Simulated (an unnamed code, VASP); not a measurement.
Timings for LiAu3O2: r²SCAN

The system is a crystal of composition LiAu3O2. A relaxation of cell and atoms at the r²SCAN+rVV10 level (6 atoms, 6×6×6 k mesh) took 2.7 h in VASP, with 1 MPI rank on an AMD EPYC (Zen 5).

Starting cell: 6 atoms, space group P-3m1, edges of 5.875, 5.875 and 3.815 Å, angles of 90°, 90° and 120°, 19.00 Å³ per atom. Relaxation of cell and atoms, run with VASP 6.6.1. Settings: plane waves to 830 eV with PAW (Au, Li_sv, O); a 6×6×6 k mesh; no spin polarisation. r²SCAN+rVV10 took 2.7 h with 1 MPI rank on an AMD EPYC (Zen 5). Result: relaxed volume 19.07 Å³/atom, gap 1.17 eV.

The time of r²SCAN+rVV10 includes a first relaxation with PBE, which took 15 min.

Starting cell: 6 atoms, space group P-3m1, edges of 4.670, 4.670 and 5.044 Å, angles of 90°, 90° and 120°, 15.88 Å³ per atom. Relaxation of cell and atoms, run with the unnamed code. Settings: plane waves to 420 eV with PAW; a 6×6×4 k mesh; no spin polarisation; PBEsol. Result: relaxed volume 19.00 Å³/atom, gap 0.98 eV.

Each step of the r²SCAN+rVV10 run was launched with:
    mpirun -np 1 vasp_std > vasp.out

Times are wall-clock times, each measured once on a host shared with other jobs, which makes it rough. Gaps are read on the k mesh, which can miss the band edges. The results hold for the settings shown, and need not be converged.
